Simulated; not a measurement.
# What PBE and CCSD(T) cost for CuCl

CuCl (SMILES [Cl-].[Cu+]) has 2 atoms, and is taken here as neutral and with spin multiplicity 1. A run at the CCSD(T)/def2-TZVPPD level (118 basis functions) finished in 2.4 s, on 2 threads of an AMD EPYC 9R45 (Zen 5). Every run below took under ten seconds.

No bond of normal length joins Cu and Cl, which come within 4.15 Å. Single points, computed with an electronic-structure code. Settings: def2-TZVPPD (118 functions). Hardware for each run: 2 threads of an AMD EPYC 9R45 (Zen 5).

| Method | Energy (hartree) | Correlation energy (hartree) | HOMO–LUMO gap (eV) | Wall time | Notes |
| --- | --- | --- | --- | --- | --- |
| PBE-D4 | −2100.22927 | – | – | 2.4 s |  |
| r²SCAN-D4 | −2100.60113 | – | – | 2.6 s |  |
| B3LYP-D4 | −2100.72533 | – | – | 1.9 s |  |
| PBE0-D4 | −2100.25469 | – | 1.33 | 0.90 s |  |
| ωB97M-V | −2100.52917 | – | – | 2.2 s |  |
| CCSD(T) | −2099.03576 | −0.64896 | – | 2.4 s | 14 frozen orbitals |

With matching settings and hardware, r²SCAN-D4 took about 1.1 times as long as PBE-D4, ωB97M-V about as long and CCSD(T) about as long. No ratio to PBE-D4 is drawn for PBE0-D4, because of a very short run. The T1 diagnostic reaches 0.062, so coupled cluster is less dependable here than usual.

The CCSD(T) run was launched with `dft run in.yaml --threads 2 --pin off --events-out ev --progress --plain --max-ram 5222MiB`.

Times are wall-clock times, each measured once on a host shared with other jobs, which makes it rough. The times of the program are those of a development build of December 2026. Unless noted, its times include a search for a lower state from other starts. Results belong to these settings; their convergence is not shown here.
